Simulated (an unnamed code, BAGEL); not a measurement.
# BHSBrCl: results and run times by method

BHSBrCl has 5 atoms, and is taken here with a charge of +1 and with spin multiplicity 2. A run at the CAM-B3LYP/def2-QZVPPD level (352 basis functions) needed 6.2 min in the unnamed code, on 2 threads of an Arm Neoverse N1. Every run below took under ten minutes.

Neighbour distances: B–Br 1.91 Å, B–Cl 1.74 Å, B–S 1.78 Å, S–H 1.34 Å. Single point, run with the unnamed code. Settings: def2-QZVPPD (352 functions); unrestricted. CAM-B3LYP took 6.2 min on 2 threads of an Arm Neoverse N1. Result: energy −3457.96752 hartree.

The geometry is the same as above. Single point, computed with BAGEL 1.2.2. Settings: 6-31G* (84 functions); unrestricted; density fitting with qzvpp-jkfit. HF took 7.8 s on 1 thread of an Arm Neoverse V1. Result: energy −3454.10328 hartree.

The CAM-B3LYP/def2-QZVPPD run was launched with `dft run input.yaml --threads 2 --pin off --max-ram 5400MiB --backend cpu --events-out ev --progress --plain --runs-dir out`.

Times are wall-clock times, each measured once on a shared host, where other jobs can slow it. The times of the unnamed code are those of a development build of December 2026. Unless noted, its times include a search for a lower state from other starts. The results hold for the settings shown, and need not be converged.
